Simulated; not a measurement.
How long does CCSDT(Q) take for CHGaP?

CHGaP has 4 atoms, and is taken here with a charge of +1 and with spin multiplicity 1. A run at the CCSDT(Q)/cc-pVDZ level (64 basis functions) took 32 s, on 1 thread of an Arm Neoverse V1. Every run below took under a minute.

Neighbour distances: Ga–C 2.02 Å, C–P 1.63 Å, P–H 1.44 Å. Single points, computed with an electronic-structure code. Hardware for each run: 1 thread of an Arm Neoverse V1.

Method         Basis                    Energy (hartree)  Correlation energy (hartree)  Wall time  Notes
PBE            cc-pVDZ (64 functions)   −2303.99185       –                             6.5 s      unrestricted
r²SCAN         cc-pVDZ (64 functions)   −2304.41756       –                             18 s       unrestricted
HF             cc-pVDZ (64 functions)   −2302.04280       –                             11 s       unrestricted
B3LYP          cc-pVDZ (64 functions)   −2304.55702       –                             8.0 s      unrestricted
PBE0           cc-pVDZ (64 functions)   −2304.05026       –                             9.5 s      unrestricted
ωB97M-V        cc-pVDZ (64 functions)   −2304.35017       –                             24 s       unrestricted
B2PLYP         cc-pVDZ (64 functions)   −2303.90168       –                             17 s       20 frozen orbitals; unrestricted
MP2            def2-SVP (69 functions)  −2301.91385       −0.23173                      13 s       20 frozen orbitals; unrestricted; density fitting
RPA@PBE        cc-pVDZ (64 functions)   −2302.47306       −0.48094                      11 s       20 frozen orbitals; unrestricted
MRCISD+Q(8,8)  cc-pVDZ (64 functions)   −2302.35518       –                             21 s       frozen core
CCSD(T)        cc-pVDZ (64 functions)   −2302.35257       −0.31101                      43 s       20 frozen orbitals; unrestricted
CCSDT(Q)       cc-pVDZ (64 functions)   −2302.35758       −0.32231                      32 s       20 frozen orbitals

On like hardware and at like settings, CCSDT(Q)/cc-pVDZ took about 1.6 times as long as MRCISD+Q(8,8)/cc-pVDZ. No ratio to MRCISD+Q(8,8)/cc-pVDZ is drawn for CCSD(T)/cc-pVDZ, since the runs differ in settings. Some correlated runs don't start from the lowest Hartree–Fock determinant. ⟨S²⟩ of the unrestricted determinant reaches 0.96, against 0.00 for a pure spin state. The T1 diagnostic reaches 0.099, so coupled cluster is less dependable here than usual.

The CCSDT(Q)/cc-pVDZ run was launched with:
    dft run in.yaml --threads 1 --pin off --events-out ev --progress --plain --max-ram 2393MiB

Each time is the wall time of a single run on a shared host, where other jobs can slow it. The times of the program are those of a development build of December 2026. Unless noted, its times include a search for a lower state from other starts. Results belong to these settings; their convergence is not shown here.
